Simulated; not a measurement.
# Timings for C2H9GaS: r²SCAN, CCSD(T) and more

C2H9GaS (SMILES C[CH2][GaH2-][SH2+]) has 13 atoms, and is taken here as neutral and with spin multiplicity 1. A run at the CCSD(T)/def2-SVP level (123 basis functions) finished in 21 s, on 2 threads of an Arm Neoverse V2.

Neighbour distances include: Ga–S 2.64 Å, Ga–C 1.99 Å, C–C 1.52 Å, Ga–H 1.58 Å. Single points, run with an electronic-structure code. Each run used 2 threads of an Arm Neoverse V2.
- MP2 (def2-TZVPP, 278 functions; 16 frozen orbitals): 9.9 s; energy −2402.57747 hartree, correlation energy −0.79964 hartree
- CCSD(T) (def2-SVP, 123 functions; 16 frozen orbitals): 21 s; energy −2402.04734 hartree, correlation energy −0.74168 hartree

No ratio is drawn from the two times, since the runs differ in settings.

Another geometry was used too. Neighbour distances include: Ga–S 2.57 Å, Ga–C 2.04 Å, C–C 1.54 Å, Ga–H 1.56 Å. Single point, computed with an electronic-structure code. Settings: def2-SVP (123 functions); no search from other starts. r²SCAN-D4 took 3.6 s on 2 threads of an Arm Neoverse V2. Result: energy −2404.13800 hartree, HOMO–LUMO gap 5.46 eV.

The CCSD(T)/def2-SVP run was launched with `dft run input.yaml --threads 2 --pin off --max-ram 5220MiB --events-out events.jsonl --progress --plain --runs-dir runs`.

Times are wall-clock times, each measured once on a host shared with other jobs, which makes it rough. The program was a development build of December 2026, and later builds may differ in speed. Unless noted, its times include a search for a lower state from other starts. The results hold for the settings shown, and need not be converged.
